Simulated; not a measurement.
# The cost of calculations on Ge32H

The system is a supercell of composition Ge32H with a charge of +1 per cell. A run at the HSE06 level (33 atoms, 1×1×1 shifted k mesh) finished in 76 s, on 8 threads of an Intel Xeon Platinum 8259CL (Cascade Lake). Every run below took under five minutes.

Cell: 33 atoms, edges of 9.824 Å, angles of 109.5°, 22.12 Å³ per atom. Single points with forces, run with an electronic-structure code. Settings: a 1×1×1 shifted k mesh; no spin polarisation. Hardware for each run: 8 threads of an Intel Xeon Platinum 8259CL (Cascade Lake).

| Method | Basis | Gap (eV) | Largest force (eV/Å) | Wall time |
| --- | --- | --- | --- | --- |
| LDA | PAW (an earlier set), 420 eV | 0.43 | 0.102 | 4.8 s |
| PBEsol | PAW (an earlier set), 420 eV | 0.44 | 0.046 | 5.0 s |
| r²SCAN | PAW (an earlier set), 500 eV | 0.56 | 0.105 | 9.3 s |
| HSE06 | PAW (an earlier set), 420 eV | – | 0.113 | 76 s |

At the same numerical settings on the same kind of machine, HSE06 took about 16 times as long as LDA. No ratio to LDA is drawn for r²SCAN, since the runs differ in settings. At one k point in this cell, the results of HSE06 may be off.

The HSE06 run was launched with `dft run input.yaml --threads 8 --pin off --max-ram 18841MiB --backend cpu --events-out ev --progress --plain --runs-dir out`.

Each time is the wall time of a single run on a shared host, where other jobs can slow it. The times of the program are those of a development build of December 2026. Gaps lie between the cell's highest filled and lowest empty level on the k mesh. The 1×1×1 mesh is coarse, and a denser one would cost more. Results belong to these settings; their convergence is not shown here.
